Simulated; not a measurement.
# The cost of calculations on C3LiTe

C3LiTe has 5 atoms, and is taken here as neutral and with spin multiplicity 2. A run at the CCSD(T)/def2-SVP level (77 basis functions) finished in 20 s, on 1 thread of an Intel Xeon Platinum 8488C (Sapphire Rapids). Every run below took under a minute.

Neighbour distances: C–Te 2.02 Å, Li–Te 2.72 Å, C–C 1.35 to 1.46 Å, Li–C 2.00 to 2.29 Å. Single points, computed with an electronic-structure code. Settings: unrestricted; core potential. Hardware for each run: 1 thread of an Intel Xeon Platinum 8488C (Sapphire Rapids).
- PBE0 (def2-TZVPD, 187 functions; also forces): 11 s; energy −389.61863 hartree, dipole 4.88 D
- MP2 (def2-TZVPP, 162 functions; 7 frozen orbitals): 12 s; energy −388.88426 hartree, correlation energy −0.91528 hartree
- CCSD(T) (def2-SVP, 77 functions; 7 frozen orbitals): 20 s; energy −388.33563 hartree, correlation energy −0.51581 hartree

No ratio to PBE0/def2-TZVPD is drawn for MP2/def2-TZVPP or CCSD(T)/def2-SVP, since the runs differ in settings.

Another geometry was used too. Neighbour distances: C–Te 1.99 Å, Li–Te 2.78 Å, C–C 1.39 to 1.44 Å, Li–C 1.90 to 2.31 Å. Single point, run with an electronic-structure code. Settings: def2-SVP (77 functions); unrestricted; no search from other starts; core potential. r²SCAN-D4 took 3.3 s on 1 thread of an Intel Xeon Platinum 8488C (Sapphire Rapids). Result: energy −389.65843 hartree.

The CCSD(T)/def2-SVP run was launched with `dft run input.yaml --threads 1 --pin off --max-ram 2610MiB --events-out events.jsonl --progress --plain --runs-dir runs`.

Times are wall-clock times, each measured once on a host shared with other jobs, which makes it rough. The times of the program are those of a development build of December 2026. Unless noted, its times include a search for a lower state from other starts. The results hold for the settings shown, and need not be converged.
